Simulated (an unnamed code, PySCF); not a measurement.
# C4H5BrGeO at 3 levels of theory: results, times and hardware

C4H5BrGeO has 12 atoms, and is taken here as neutral and with spin multiplicity 1. An NMR calculation at the PBE0/pcSseg-1 level (192 basis functions) finished in PySCF.

Neighbour distances include: Ge–Br 2.30 Å, Ge–O 1.81 Å, Ge–C 2.05 to 2.43 Å, C–O 1.43 Å. Single points, run with the unnamed code. Each run used 4 threads of an Arm Neoverse V1.

| Method | Basis | Energy (hartree) | Wall time | Notes |
| --- | --- | --- | --- | --- |
| r²SCAN-D4 | def2-SVP (159 functions) | −4880.88823 | 2.8 s | no search from other starts |
| HF | STO-3G (66 functions) | −4822.76796 | 0.44 s |  |

No cost ratio is given, since the runs differ in settings.

Another geometry was used too. Neighbour distances include: Ge–Br 2.30 Å, Ge–O 1.81 Å, Ge–C 2.05 to 2.43 Å, C–O 1.42 Å. NMR calculation with field gradients and fields on a grid, computed with PySCF 2.14.0 (with in-house routines). Settings: pcSseg-1 (192 functions); density fitting; PBE0. Result: mean C shielding 111.5 ppm, mean H shielding 26.89 ppm, HOMO–LUMO gap 6.04 eV.

The r²SCAN-D4/def2-SVP run was launched with `dft run input.yaml --threads 4 --pin off --max-ram 7830MiB --events-out events.jsonl --progress --plain --runs-dir runs`.

Times are wall-clock times, each measured once on a shared host, where other jobs can slow it. The unnamed code was a development build of December 2026, and later builds may differ in speed. Unless noted, its times include a search for a lower state from other starts. The results hold for the settings shown, and need not be converged.
